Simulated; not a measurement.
C5H2ClNSe: results and run times by method

C5H2ClNSe (SMILES N#Cc1cc(Cl)c[se]1) has 10 atoms, and is taken here as neutral and with spin multiplicity 1. A run at the CCSD(T)/def2-SVP level (144 basis functions) needed 55 s, on 2 threads of an Arm Neoverse V2. Every run below took under a minute.

Neighbour distances include: C–Se 1.86 to 1.89 Å, C–Cl 1.74 Å, C–N 1.18 Å, C–C 1.38 to 1.43 Å. Single points, computed with an electronic-structure code. Hardware for each run: 2 threads of an Arm Neoverse V2.

Method   Basis                       Energy (hartree)  Correlation energy (hartree)  Wall time  Notes
MP2      def2-TZVPP (304 functions)  −3105.77620       −1.42827                      18 s       20 frozen orbitals
CCSD(T)  def2-SVP (144 functions)    −3104.85834       −1.24484                      55 s       20 frozen orbitals

No ratio is drawn from the two times, since the runs differ in settings.

Another geometry was used too. Neighbour distances include: C–Se 1.85 to 1.88 Å, C–Cl 1.72 Å, C–N 1.15 Å, C–C 1.36 to 1.41 Å. Single point, computed with an electronic-structure code. Settings: def2-SVP (144 functions); no search from other starts. r²SCAN-D4 took 3.6 s on 2 threads of an Arm Neoverse V2. Result: energy −3107.41061 hartree, HOMO–LUMO gap 3.70 eV.

The CCSD(T)/def2-SVP run was launched with:
    dft run input.yaml --threads 2 --pin off --max-ram 5220MiB --events-out events.jsonl --progress --plain --runs-dir runs

Each time is the wall time of a single run on a shared host, where other jobs can slow it. The program was a development build of December 2026, and later builds may differ in speed. Unless noted, its times include a search for a lower state from other starts. The results hold for the settings shown, and need not be converged.
